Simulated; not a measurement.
# SiN2H2F2 at 2 levels of theory: results, times and hardware

SiN2H2F2 (SMILES N=N[SiH](F)F) has 7 atoms, and is taken here as neutral and with spin multiplicity 3, which need not be its ground state. A run at the PBE0/def2-TZVPD level (215 basis functions) took 6.6 s, on 1 thread of an AMD EPYC 9R45 (Zen 5). Every run below took under ten seconds.

Neighbour distances include: Si–F 1.62 Å, Si–N 1.81 Å, N–N 1.26 Å, Si–H 1.48 Å. Single point, run with an electronic-structure code. Settings: def2-TZVPD (215 functions); unrestricted. PBE0 took 6.6 s on 1 thread of an AMD EPYC 9R45 (Zen 5). Result: energy −599.62928 hartree.

Another geometry was used too. Neighbour distances include: Si–F 1.59 to 1.60 Å, Si–N 1.72 Å, N–N 1.22 Å, Si–H 1.44 Å. Single point, run with an electronic-structure code. Settings: def2-SVP (84 functions); unrestricted; no search from other starts. r²SCAN-D4 took 1.8 s on 1 thread of an AMD EPYC 9R45 (Zen 5). Result: energy −599.40717 hartree.

The PBE0/def2-TZVPD run was launched with `dft run input.yaml --threads 1 --pin off --max-ram 2610MiB --events-out events.jsonl --progress --plain --runs-dir runs`.

Each time is the wall time of a single run on a shared host, where other jobs can slow it. The program was a development build of December 2026, and later builds may differ in speed. Unless noted, its times include a search for a lower state from other starts. Results belong to these settings; their convergence is not shown here.
